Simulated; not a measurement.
C5H5Cl2F: results and run times by method

C5H5Cl2F (SMILES C=CC(F)C(Cl)=CCl) has 13 atoms, and is taken here as neutral and with spin multiplicity 1. A run at the r²SCAN-D4/def2-SVP level (145 basis functions) finished in 2.3 s, on 4 threads of an Arm Neoverse V1. Every run below took under ten seconds.

Neighbour distances: C–Cl 1.71 to 1.72 Å, C–F 1.38 Å, C–C 1.32 to 1.51 Å, C–H 1.08 to 1.10 Å. Single points, run with an electronic-structure code. Each one ran with 4 threads of an Arm Neoverse V1.

Method     Basis                     Energy (hartree)  Wall time  Notes
r²SCAN-D4  def2-SVP (145 functions)  −1213.00093       2.3 s      no search from other starts
HF         STO-3G (53 functions)     −1197.03661       0.22 s

No cost ratio is given, since the runs differ in settings.

The r²SCAN-D4/def2-SVP run was launched with:
    dft run input.yaml --threads 4 --pin off --max-ram 7830MiB --events-out events.jsonl --progress --plain --runs-dir runs

Each time is the wall time of a single run on a shared host, where other jobs can slow it. The program was a development build of December 2026, and later builds may differ in speed. Unless noted, its times include a search for a lower state from other starts. The results hold for the settings shown, and need not be converged.
